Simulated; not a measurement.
# Timings for Cd3: PBE, CCSD(T) and more

Cd3 has 3 atoms, and is taken here with a charge of +1 and with spin multiplicity 2. A run at the CCSD(T)/def2-TZVP level (120 basis functions) took 17 s, on 4 threads of an Intel Xeon 6975P-C (Granite Rapids), building on an earlier run. Every run below took under a minute.

Neighbour distances: Cd–Cd 2.86 Å. Single points, computed with an electronic-structure code. Settings: unrestricted. Hardware for each run: 4 threads of an Intel Xeon 6975P-C (Granite Rapids).

| Method | Basis | Energy (hartree) | Correlation energy (hartree) | Wall time | Notes |
| --- | --- | --- | --- | --- | --- |
| LDA | def2-TZVP (120 functions) | −502.22978 | – | 0.45 s | no search from other starts; core potential; started from an earlier run |
| PBE | def2-TZVP (120 functions) | −503.12673 | – | 0.75 s | no search from other starts; core potential; started from an earlier run |
| r²SCAN | def2-TZVP (120 functions) | −503.27499 | – | 1.6 s | no search from other starts; core potential; started from an earlier run |
| HF | STO-3G (81 functions) | −16234.67830 | – | 0.80 s | no search from other starts |
| HSE06 | def2-TZVP (120 functions) | −503.08794 | – | 1.4 s | no search from other starts; core potential; started from an earlier run |
| PBE0 | def2-TZVP (120 functions) | −503.08959 | – | 6.5 s | core potential |
| ωB97X-V | def2-TZVP (120 functions) | −503.00135 | – | 3.9 s | no search from other starts; core potential; started from an earlier run |
| PBE-QIDH | def2-TZVP (120 functions) | −502.71442 | – | 4.8 s | no frozen orbitals; no search from other starts; core potential; started from an earlier run; also forces |
| RPA@PBE | def2-TZVP (120 functions) | −502.28770 | −1.90619 | 1.9 s | no frozen orbitals; no search from other starts; core potential; started from an earlier run |
| CCSD(T) | def2-TZVP (120 functions) | −501.86201 | −1.42349 | 17 s | no frozen orbitals; no search from other starts; core potential; started from an earlier run |

No ratio to PBE/def2-TZVP is drawn for the higher levels, because of different settings or a start from an earlier run. ⟨S²⟩ of the unrestricted determinant reaches 0.99, against 0.75 for a pure spin state.

The CCSD(T)/def2-TZVP run was launched with `dft run in.yaml --threads 4 --pin off --events-out ev --progress --plain --max-ram 3916MiB`.

Times are wall-clock times, each measured once on a shared host, where other jobs can slow it. The times of the program are those of a development build of December 2026. Unless noted, its times include a search for a lower state from other starts. Results belong to these settings; their convergence is not shown here.
